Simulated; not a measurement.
# UGdN2: results and run times by method

The system is a crystal of composition UGdN2. A run at the HSE06 level (4 atoms, 6×6×6 k mesh) took 2.3 min, on 4 threads of an AMD EPYC 9R14 (Zen 4), building on an earlier run. Every run below took under five minutes.

Starting cell: 4 atoms, space group R-3m, edges of 6.179 Å, angles of 33.2°, 15.77 Å³ per atom. Relaxations at fixed volume, run with an electronic-structure code. Further output: populations. Settings: an 8×8×8 k mesh; spin-polarised; started from an earlier run. Each run used 4 threads of an Arm Neoverse V1.

| Method | Basis | Gap (eV) | Net moment (μB) | Wall time | Notes |
| --- | --- | --- | --- | --- | --- |
| BLYP-D3(BJ)+U | PAW, 420 eV | none | 5.05 | 33 s | U = 6 eV on Gd, 4 eV on U |
| PBEsol-D3(BJ)+U | PAW, 420 eV | none | 5.11 | 28 s | U = 6 eV on Gd, 4 eV on U |
| r²SCAN+U | PAW, 500 eV | none | 5.06 | 69 s | U = 4 eV on Gd, 2 eV on U |

No ratio to BLYP-D3(BJ)+U is drawn for r²SCAN+U, since the runs differ in settings.

The cell is the same as at the start above. Single points with forces, stress, populations and fields on a grid, computed with an electronic-structure code. Settings: plane waves to 420 eV with PAW; a 6×6×6 k mesh; spin-polarised. Hardware for each run: 4 threads of an AMD EPYC 9R14 (Zen 4).

| Method | Gap (eV) | Pressure (GPa) | Largest force (eV/Å) | Net moment (μB) | Wall time | Notes |
| --- | --- | --- | --- | --- | --- | --- |
| PBE | none | −9.1 | 0.618 | 5.26 | 4.3 s |  |
| HSE06 | none | −6.9 | 0.409 | 5.18 | 2.3 min | started from an earlier run; also DOS |

No cost ratio is given, since the runs differ in settings.

The HSE06 run was launched with `dft run input.yaml --threads 4 --pin off --max-ram 6144MiB --backend cpu --events-out ev --progress --plain --runs-dir out`.

Times are wall-clock times, each measured once on a host shared with other jobs, which makes it rough. The times of the program are those of a development build of December 2026. With spin, its times can include a search for a lower state. Some runs may not have reached the lowest state. The results hold for the settings shown, and need not be converged.
